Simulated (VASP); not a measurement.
W8C8HF at 2 levels of theory: results, times and hardware

The system is a slab of composition W8C8HF. A run at the r²SCAN-D3(BJ) level (18 atoms, 3×3×1 k mesh) finished in 18 min in VASP, with 1 MPI rank on an Intel Xeon 6975P-C (Granite Rapids).

Cell: 18 atoms, edges of 5.797, 5.797 and 18.243 Å, angles of 90°, 90° and 120°. Single point with forces and stress, computed with VASP 6.6.1. Settings: plane waves to 520 eV with PAW (C, F, H, W_sv); a 2×2×1 k mesh; no spin polarisation. PBE-D3(BJ) took 21 min with 1 MPI rank on an Intel Xeon Platinum 8259CL (Cascade Lake). Result: no gap, largest force 3.047 eV/Å.

The forces show that the atoms are well away from equilibrium.

Another structure of this composition: 18 atoms, edges of 5.799, 5.660 and 18.185 Å, angles of 90°. Single point with forces and stress, computed with VASP 6.6.1. Settings: plane waves to 520 eV with PAW (C, F, H, W_sv); a 3×3×1 k mesh; no spin polarisation. r²SCAN-D3(BJ) took 18 min with 1 MPI rank on an Intel Xeon 6975P-C (Granite Rapids). Result: no gap, largest force 4.272 eV/Å.

The forces show that the atoms are well away from equilibrium. The time of r²SCAN-D3(BJ) includes a first step with PBE, which took 5.4 min.

Each step of the r²SCAN-D3(BJ) run was launched with:
    mpirun -np 1 vasp_std > vasp.out

Each time is the wall time of a single run on a shared host, where other jobs can slow it. The 2×2×1 mesh is coarse, and a denser one would cost more. Results belong to these settings; their convergence is not shown here.
